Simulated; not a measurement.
# Ca2CuO3 at 3 levels of theory: results, times and hardware

The system is a periodic cell of composition Ca2CuO3. A run at the r²SCAN level (24 atoms, 8×2×4 k mesh) took 74 s, on 8 threads of an Intel Xeon 6975P-C (Granite Rapids). Every run below took under five minutes.

Cell: 24 atoms, space group Immm, edges of 3.262, 15.032 and 6.629 Å, angles of 73.5°, 75.8° and 90°, 12.55 Å³ per atom. Single points with forces, stress and populations, run with an electronic-structure code. Settings: an 8×2×4 k mesh; spin-polarised.
- PBE+U (plane waves to 420 eV with PAW; U = 8 eV on Cu; also fields on a grid): 29 s on 8 threads of an Intel Xeon 6975P-C (Granite Rapids); gap 1.02 eV, pressure 3.8 GPa, largest force 0.525 eV/Å
- PBEsol+U (plane waves to 420 eV with PAW; U = 8 eV on Cu; also fields on a grid): 71 s on 4 threads of an Intel Xeon 6975P-C (Granite Rapids); gap 0.86 eV, pressure −1.7 GPa, largest force 0.367 eV/Å
- r²SCAN (plane waves to 500 eV with PAW): 74 s on 8 threads of an Intel Xeon 6975P-C (Granite Rapids); gap 1.14 eV, pressure −1.4 GPa, largest force 0.054 eV/Å

No ratio to PBE+U is drawn for r²SCAN, since the runs differ in settings.

The r²SCAN run was launched with `dft run input.yaml --threads 8 --pin off --max-ram 16384MiB --backend cpu --events-out ev --progress --plain --runs-dir out`.

Times are wall-clock times, each measured once on a host shared with other jobs, which makes it rough. The times of the program are those of a development build of December 2026. With spin, its times can include a search for a lower state. Gaps are read on the k mesh, which can miss the band edges. Some runs may not have reached the lowest state. The results hold for the settings shown, and need not be converged.
